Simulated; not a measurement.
# Ti2Ge: results and run times by method

The system is a crystal of composition Ti2Ge. A run at the r²SCAN level (6 atoms, 8×8×4 k mesh) took 27 s, on 1 thread of an Intel Xeon Platinum 8259CL (Cascade Lake). Every run below took under five minutes.

Cell: 6 atoms, space group P4/nmm, edges of 3.709, 3.709 and 7.174 Å, angles of 90°, 16.44 Å³ per atom. Single points with forces and stress, computed with an electronic-structure code. Settings: an 8×8×4 k mesh; no spin polarisation. Each one ran with 1 thread of an Intel Xeon Platinum 8259CL (Cascade Lake).
- PBE (plane waves to 420 eV with PAW; also bands on a path, DOS, Bader charges, populations and fields on a grid): 86 s; no gap, pressure 0.0 GPa, largest force 0.003 eV/Å
- r²SCAN (plane waves to 500 eV with PAW): 27 s; no gap, pressure −1.7 GPa, largest force 0.040 eV/Å

No ratio is drawn from the two times, since the runs differ in settings.

The r²SCAN run was launched with `dft run input.yaml --threads 1 --pin off --max-ram 2560MiB --backend cpu --events-out ev --progress --plain --runs-dir out`.

Times are wall-clock times, each measured once on a host shared with other jobs, which makes it rough. The times of the program are those of a development build of December 2026. The results hold for the settings shown, and need not be converged.
